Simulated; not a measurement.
# How long does r²SCAN take for C3H3NO?

C3H3NO has 8 atoms, and is taken here with a charge of −1 and with spin multiplicity 2. A run at the r²SCAN-D3(BJ)-ATM/ANO-RCC-VTZP level (192 basis functions) needed 39 s, on 4 threads of an Arm Neoverse V2. Every run below took under a minute.

Neighbour distances include: N–O 1.37 Å, C–O 1.33 Å, C–N 1.30 Å, C–C 1.35 to 1.42 Å. Single point with forces, run with an electronic-structure code. Settings: STO-3G (28 functions); unrestricted. ωB97X took 1.4 s on 4 threads of an Arm Neoverse V2. Result: energy −242.63902 hartree.

Another geometry was used too. Neighbour distances include: N–O 1.44 Å, C–O 1.40 Å, C–N 1.37 Å, C–C 1.42 to 1.49 Å. The geometry need not be a minimum. Single point with forces, run with an electronic-structure code. Settings: ANO-RCC-VTZP (192 functions); unrestricted. r²SCAN-D3(BJ)-ATM took 39 s on 4 threads of an Arm Neoverse V2. Result: energy −246.08883 hartree.

The r²SCAN-D3(BJ)-ATM/ANO-RCC-VTZP run was launched with `dft run in.yaml --threads 4 --pin off --events-out ev --progress --plain --max-ram 10444MiB`.

Each time is the wall time of a single run on a shared host, where other jobs can slow it. The program was a development build of December 2026, and later builds may differ in speed. Unless noted, its times include a search for a lower state from other starts. Results belong to these settings; their convergence is not shown here.
